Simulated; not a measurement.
# Timings for Ti4H7: PBE and r²SCAN

The system is a crystal of composition Ti4H7. A relaxation of cell and atoms at the r²SCAN level (11 atoms, 8×8×8 k mesh) needed 34 s, on 1 thread of an Intel Xeon 6975P-C (Granite Rapids). Every run below took under a minute.

Starting cell: 11 atoms, space group P-43m, edges of 4.387 Å, angles of 90°, 7.68 Å³ per atom. Relaxations of cell and atoms, run with an electronic-structure code. Settings: an 8×8×8 k mesh; no spin polarisation.

| Method | Basis | Relaxed volume (Å³/atom) | Gap (eV) | Wall time | Hardware | Notes |
| --- | --- | --- | --- | --- | --- | --- |
| PBE | PAW, 420 eV | 7.74 | none | 54 s | 1 thread, Intel Xeon Platinum 8259CL (Cascade Lake) | also fields on a grid |
| r²SCAN | PAW, 500 eV | 7.64 | none | 34 s | 1 thread, Intel Xeon 6975P-C (Granite Rapids) |  |

No ratio is drawn from the two times, since the runs differ in hardware and settings.

The r²SCAN run was launched with `dft run input.yaml --threads 1 --pin off --max-ram 2560MiB --backend cpu --events-out ev --progress --plain --runs-dir out`.

Times are wall-clock times, each measured once on a host shared with other jobs, which makes it rough. The program was a development build of December 2026, and later builds may differ in speed. The results hold for the settings shown, and need not be converged.
